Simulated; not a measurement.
Timings for C6H7FO: HF and r²SCAN

C6H7FO (SMILES OC1CC=CC=C1F) has 15 atoms, and is taken here as neutral and with spin multiplicity 1. A run at the r²SCAN-D4/def2-SVP level (147 basis functions) needed 1.3 s, on 4 threads of an Intel Xeon Platinum 8375C (Ice Lake).

Neighbour distances include: C–F 1.35 Å, C–O 1.42 Å, C–C 1.33 to 1.54 Å, O–H 0.96 Å. Single points, run with an electronic-structure code. Each run used 4 threads of an Intel Xeon Platinum 8375C (Ice Lake).

Method     Basis                     Energy (hartree)  Wall time  Notes
r²SCAN-D4  def2-SVP (147 functions)  −407.34837        1.3 s      no search from other starts
HF         STO-3G (47 functions)     −400.32733        0.20 s

No cost ratio is given, since the runs differ in settings.

The r²SCAN-D4/def2-SVP run was launched with:
    dft run input.yaml --threads 4 --pin off --max-ram 7830MiB --events-out events.jsonl --progress --plain --runs-dir runs

Each time is the wall time of a single run on a shared host, where other jobs can slow it. The times of the program are those of a development build of December 2026. Unless noted, its times include a search for a lower state from other starts. Results belong to these settings; their convergence is not shown here.
